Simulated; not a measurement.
Al2Te2 at 3 levels of theory: results, times and hardware

Al2Te2 has 4 atoms, and is taken here with a charge of +1 and with spin multiplicity 2. A run at the PBE0-D4/def2-TZVP level (174 basis functions) needed 5.5 s, on 4 threads of an Arm Neoverse V1.

Neighbour distances: Al–Te 2.58 Å. Single points, run with an electronic-structure code. Settings: def2-TZVP (174 functions); unrestricted; no search from other starts; core potential. Each run used 4 threads of an Arm Neoverse V1.

Method     Energy (hartree)  Wall time  Notes
PBE-D4     −1020.50192       3.5 s      started from an earlier run
r²SCAN-D4  −1020.92810       9.0 s      started from an earlier run
PBE0-D4    −1020.57258       5.5 s

No ratio to PBE-D4 is drawn for r²SCAN-D4 or PBE0-D4, because of different settings or a start from an earlier run.

The PBE0-D4 run was launched with:
    dft run in.yaml --threads 4 --pin off --events-out ev --progress --plain --max-ram 4787MiB

Each time is the wall time of a single run on a shared host, where other jobs can slow it. The program was a development build of December 2026, and later builds may differ in speed. The results hold for the settings shown, and need not be converged.
